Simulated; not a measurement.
# The cost of calculations on B2H4S

B2H4S has 7 atoms, and is taken here as neutral and with spin multiplicity 1. A run at the CCSD(T)/def2-TZVPP level (160 basis functions) finished in 21 s, on 2 threads of an Arm Neoverse V1. Every run below took under a minute.

Neighbour distances: B–S 1.86 Å, B–B 1.51 Å, S–H 1.35 to 1.37 Å, B–H 1.18 to 1.19 Å. Single points, computed with an electronic-structure code. Settings: def2-TZVPP (160 functions). Each run used 2 threads of an Arm Neoverse V1.

| Method | Energy (hartree) | Correlation energy (hartree) | HOMO–LUMO gap (eV) | Wall time | Notes |
| --- | --- | --- | --- | --- | --- |
| PBE-D4 | −449.94376 | – | – | 1.6 s |  |
| r²SCAN-D4 | −450.13567 | – | – | 3.3 s |  |
| B3LYP-D4 | −450.23919 | – | – | 2.2 s |  |
| PBE0-D4 | −449.98713 | – | 3.49 | 2.5 s |  |
| ωB97M-V | −450.13645 | – | – | 8.0 s |  |
| CCSD(T) | −449.57945 | −0.46032 | – | 21 s | 7 frozen orbitals |

At the same numerical settings on the same kind of machine, r²SCAN-D4 took about 2.1 times as long as PBE-D4, ωB97M-V about 5.2 times and CCSD(T) about 14 times.

The CCSD(T) run was launched with `dft run in.yaml --threads 2 --pin off --events-out ev --progress --plain --max-ram 4352MiB`.

Each time is the wall time of a single run on a shared host, where other jobs can slow it. The program was a development build of December 2026, and later builds may differ in speed. Unless noted, its times include a search for a lower state from other starts. The results hold for the settings shown, and need not be converged.
